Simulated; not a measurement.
# Timings for Ca2FeO4: PBE and r²SCAN

The system is a crystal of composition Ca2FeO4. A run at the r²SCAN level (14 atoms, 6×6×6 k mesh) took 4.6 min, on 1 thread of an Intel Xeon Platinum 8488C (Sapphire Rapids).

Cell: 14 atoms, space group Cmcm, edges of 5.707, 5.707 and 6.957 Å, angles of 90°, 90° and 117°, 14.42 Å³ per atom. Single points with forces, stress and populations, computed with an electronic-structure code. Settings: spin-polarised. Hardware for each run: 1 thread of an Intel Xeon Platinum 8488C (Sapphire Rapids).
- PBE (plane waves to 420 eV with PAW; 4×4×4 mesh): 54 s; no gap, pressure 0.1 GPa, largest force 0.248 eV/Å, net moment 8.00 μB
- r²SCAN (plane waves to 500 eV with PAW; 6×6×6 mesh): 4.6 min; no gap, pressure −2.9 GPa, net moment 8.00 μB

No cost ratio is given, since the runs differ in settings.

The r²SCAN run was launched with `dft run input.yaml --threads 1 --pin off --max-ram 2560MiB --backend cpu --events-out ev --progress --plain --runs-dir out`.

Each time is the wall time of a single run on a shared host, where other jobs can slow it. The program was a development build of December 2026, and later builds may differ in speed. With spin, its times can include a search for a lower state. Some runs may not have reached the lowest state. The results hold for the settings shown, and need not be converged.
